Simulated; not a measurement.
# CrCl3 at 9 levels of theory: results, times and hardware

CrCl3 has 4 atoms, and is taken here as neutral and with spin multiplicity 6, which need not be its ground state. A run at the RPA@PBE/def2-TZVP level (156 basis functions) needed 3.7 s, on 2 threads of an Intel Xeon 6975P-C (Granite Rapids), building on an earlier run.

Neighbour distances: Cr–Cl 2.19 to 2.34 Å. Single points, computed with an electronic-structure code. Settings: def2-TZVP (156 functions); unrestricted; no search from other starts; started from an earlier run. Each run used 2 threads of an Intel Xeon 6975P-C (Granite Rapids).

| Method | Energy (hartree) | Correlation energy (hartree) | Wall time | Notes |
| --- | --- | --- | --- | --- |
| PBE-D4 | −2424.42168 | – | 2.3 s |  |
| revPBE-D4 | −2424.86749 | – | 2.4 s |  |
| r²SCAN-D4 | −2425.10104 | – | 5.5 s |  |
| HF | −2421.98220 | – | 3.6 s |  |
| HSE06-D4 | −2424.51524 | – | 5.5 s |  |
| PBE0-D4 | −2424.54543 | – | 5.5 s |  |
| ωB97M-V | −2425.06345 | – | 29 s |  |
| MP2 | −2422.86330 | −0.88110 | 3.7 s | 20 frozen orbitals |
| RPA@PBE | −2423.35044 | −1.48561 | 3.7 s | 20 frozen orbitals |

No ratio to PBE-D4 is drawn for the higher levels, because of a start from an earlier run.

The RPA@PBE run was launched with `dft run in.yaml --threads 2 --pin off --events-out ev --progress --plain --max-ram 4352MiB`.

Each time is the wall time of a single run on a shared host, where other jobs can slow it. The times of the program are those of a development build of December 2026. The results hold for the settings shown, and need not be converged.
